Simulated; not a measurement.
# The cost of calculations on GaSi2H6O2F

GaSi2H6O2F (SMILES [OH][Ga]([F])[SiH2]O[SiH3]) has 12 atoms, and is taken here as neutral and with spin multiplicity 1. A run at the r²SCAN-D4/def2-SVP level (140 basis functions) finished in 1.7 s, on 2 threads of an Intel Xeon 6975P-C (Granite Rapids).

Neighbour distances include: Ga–Si 2.39 Å, Ga–F 1.82 Å, Ga–O 1.74 Å, Si–O 1.61 to 1.64 Å. Single points, run with an electronic-structure code. Each run used 2 threads of an Intel Xeon 6975P-C (Granite Rapids).
- r²SCAN-D4 (def2-SVP, 140 functions; no search from other starts): 1.7 s; energy −2757.06863 hartree, HOMO–LUMO gap 5.43 eV
- HF (STO-3G, 57 functions): 0.34 s; energy −2721.34236 hartree

No cost ratio is given, since the runs differ in settings.

The r²SCAN-D4/def2-SVP run was launched with `dft run input.yaml --threads 2 --pin off --max-ram 6090MiB --events-out events.jsonl --progress --plain --runs-dir runs`.

Each time is the wall time of a single run on a host shared with other jobs, which makes it rough. The times of the program are those of a development build of December 2026. Unless noted, its times include a search for a lower state from other starts. Results belong to these settings; their convergence is not shown here.
